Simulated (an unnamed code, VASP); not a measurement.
# What HSE06 cost for K8Ta8O23F

The system is a supercell of composition K8Ta8O23F with a charge of −1 per cell. A run at the HSE06 level (40 atoms, 1×1×1 shifted k mesh) finished in 7.7 s in the unnamed code, on one NVIDIA GB200 GPU and 8 threads of an Arm Neoverse V2.

Cell: 40 atoms, edges of 7.971 Å, angles of 90°, 12.66 Å³ per atom. Single point with forces, populations and analysis of states, run with the unnamed code. Settings: plane waves to 420 eV with PAW; a 1×1×1 shifted k mesh; no spin polarisation; symmetry off. HSE06 took 7.7 s on one NVIDIA GB200 GPU and 8 threads of an Arm Neoverse V2. Result: gap 0.48 eV, largest force 0.191 eV/Å.

At one k point in this cell, the results of HSE06 may be off.

The cell is the same as above. Single point with forces and stress, run with VASP 6.6.1. Settings: plane waves to 520 eV with PAW (F, K_sv, O, Ta_pv); a 1×1×1 shifted k mesh; no spin polarisation; symmetry off; PBEsol with 1 MPI rank on an Intel Xeon Platinum 8259CL (Cascade Lake). Result: largest force 0.213 eV/Å.

The HSE06 run was launched with `dft run in.yaml --threads 8 --pin off --max-ram 118750MiB --runs-dir r --events-out ev --progress --plain --backend cuda --devices 0, --max-vram 170GiB`.

Each time is the wall time of a single run on a host shared with other jobs, which makes it rough. Other jobs may have used the GPU too. The times of the unnamed code are those of a development build of December 2026. Gaps lie between the cell's highest filled and lowest empty level on the k mesh. The 1×1×1 mesh is coarse, and a denser one would cost more. The results hold for the settings shown, and need not be converged.
